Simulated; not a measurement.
Timings for LiGeNH3F: HF and r²SCAN

LiGeNH3F has 7 atoms, and is taken here as neutral and with spin multiplicity 1. A run at the r²SCAN-D4/def2-SVP level (84 basis functions) finished in 1.2 s, on 2 threads of an Arm Neoverse V2.

Neighbour distances include: Ge–N 1.84 Å, Li–Ge 2.77 Å, Li–F 1.53 Å, Li–N 2.04 Å. Single points, run with an electronic-structure code. Each one ran with 2 threads of an Arm Neoverse V2.

Method     Basis                    Energy (hartree)  Wall time  Notes
r²SCAN-D4  def2-SVP (84 functions)  −2240.50082       1.2 s      no search from other starts
HF         STO-3G (36 functions)    −2212.63078       0.22 s

No ratio is drawn from the two times, since the runs differ in settings.

The r²SCAN-D4/def2-SVP run was launched with:
    dft run input.yaml --threads 2 --pin off --max-ram 4350MiB --events-out events.jsonl --progress --plain --runs-dir runs

Times are wall-clock times, each measured once on a shared host, where other jobs can slow it. The times of the program are those of a development build of December 2026. Unless noted, its times include a search for a lower state from other starts. The results hold for the settings shown, and need not be converged.
